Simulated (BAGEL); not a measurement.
# How long does B3LYP take for BGePH5?

BGePH5 has 8 atoms, and is taken here with a charge of +1 and with spin multiplicity 1. A run at the B3LYP/def2-SVP level (89 basis functions) needed 11 s in BAGEL, on 1 thread of an Arm Neoverse V2. Every run below took under a minute.

Neighbour distances: Ge–P 2.29 Å, B–P 1.83 Å, Ge–H 1.50 to 1.51 Å, B–H 1.17 Å. Single points, run with BAGEL 1.2.2. Settings: def2-SVP (89 functions); density fitting with qzvpp-jkfit. Each run used 1 thread of an Arm Neoverse V2.

| Method | Energy (hartree) | HOMO–LUMO gap (eV) | Wall time |
| --- | --- | --- | --- |
| HF | −2442.94379 | 9.31 | 2.5 s |
| B3LYP | −2445.50024 | 2.62 | 11 s |
| PBE0 | −2444.99304 | 2.98 | 9.9 s |

No ratio to HF is drawn for B3LYP or PBE0, because of a very short run.

The B3LYP run was launched with `BAGEL_NUM_THREADS=1 BAGEL calc.json > calc.out`.

Times are wall-clock times, each measured once on a shared host, where other jobs can slow it. Results belong to these settings; their convergence is not shown here.
